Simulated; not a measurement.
# Li2S: results and run times by method

Li2S has 3 atoms, and is taken here as neutral and with spin multiplicity 1. A run at the CCSD(T)/def2-TZVPD level (80 basis functions) took 0.50 s, on 4 threads of an Arm Neoverse V1, building on an earlier run. Every run below took under ten seconds.

Neighbour distances: Li–S 2.07 Å. Single points, computed with an electronic-structure code. Settings: no search from other starts. Hardware for each run: 4 threads of an Arm Neoverse V1.

| Method | Basis | Energy (hartree) | Correlation energy (hartree) | HOMO–LUMO gap (eV) | Wall time | Notes |
| --- | --- | --- | --- | --- | --- | --- |
| LDA | def2-TZVP (65 functions) | −411.66906 | – | 2.28 | 0.25 s | started from an earlier run |
| PBE-D4 | def2-TZVP (65 functions) | −413.09361 | – | 2.14 | 0.30 s | started from an earlier run |
| r²SCAN-D4 | def2-TZVP (65 functions) | −413.27477 | – | 2.85 | 0.85 s | started from an earlier run |
| HF | 6-31G (31 functions) | −412.46854 | – | 7.30 | 0.10 s |  |
| BHLYP-D4 | def2-TZVP (65 functions) | −413.31094 | – | 4.80 | 0.35 s | started from an earlier run |
| r²SCANh-D4 | def2-TZVP (65 functions) | −413.27247 | – | 3.34 | 0.80 s | started from an earlier run |
| ωB97X-V | def2-TZVP (65 functions) | −413.23787 | – | 7.00 | 0.95 s | started from an earlier run |
| B2PLYP | def2-TZVP (65 functions) | −413.17298 | – | – | 0.90 s | 5 frozen orbitals; started from an earlier run; also forces |
| MP2 | def2-TZVP (65 functions) | −412.76310 | −0.25233 | – | 0.15 s | 5 frozen orbitals; started from an earlier run |
| RPA@PBE | def2-TZVP (65 functions) | −412.94298 | −0.44801 | – | 0.50 s | 5 frozen orbitals; started from an earlier run |
| CCSD(T) | def2-TZVPD (80 functions) | −412.80229 | −0.29001 | – | 0.50 s | 5 frozen orbitals; started from an earlier run |

No ratio to PBE-D4/def2-TZVP is drawn for the higher levels, because of different settings or a start from an earlier run.

The CCSD(T)/def2-TZVPD run was launched with `dft run in.yaml --threads 4 --pin off --events-out ev --progress --plain --max-ram 3916MiB`.

Each time is the wall time of a single run on a host shared with other jobs, which makes it rough. The times of the program are those of a development build of December 2026. Results belong to these settings; their convergence is not shown here.
